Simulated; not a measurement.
# InBr: results and run times by method

The system is a crystal of composition InBr. A relaxation of cell and atoms at the r²SCAN level (4 atoms, 6×6×6 k mesh) finished in 64 s, on 1 thread of an Intel Xeon Platinum 8375C (Ice Lake). Every run below took under five minutes.

Starting cell: 4 atoms, space group Cmcm, edges of 6.573, 6.573 and 4.602 Å, angles of 90°, 90° and 139.1°, 32.52 Å³ per atom. Relaxations of cell and atoms, computed with an electronic-structure code. Settings: a 6×6×6 k mesh; no spin polarisation.

| Method | Basis | Relaxed volume (Å³/atom) | Gap (eV) | Wall time | Hardware |
| --- | --- | --- | --- | --- | --- |
| PBE | PAW, 420 eV | 34.13 | 1.35 | 14 s | 1 thread, AMD EPYC 9B45 (Zen 5) |
| r²SCAN | PAW, 500 eV | 32.55 | 1.32 | 64 s | 1 thread, Intel Xeon Platinum 8375C (Ice Lake) |

No ratio is drawn from the two times, since the runs differ in hardware and settings.

The r²SCAN run was launched with `dft run input.yaml --threads 1 --pin off --max-ram 2560MiB --backend cpu --events-out ev --progress --plain --runs-dir out`.

Times are wall-clock times, each measured once on a host shared with other jobs, which makes it rough. The program was a development build of December 2026, and later builds may differ in speed. Gaps are read on the k mesh, which can miss the band edges. Results belong to these settings; their convergence is not shown here.
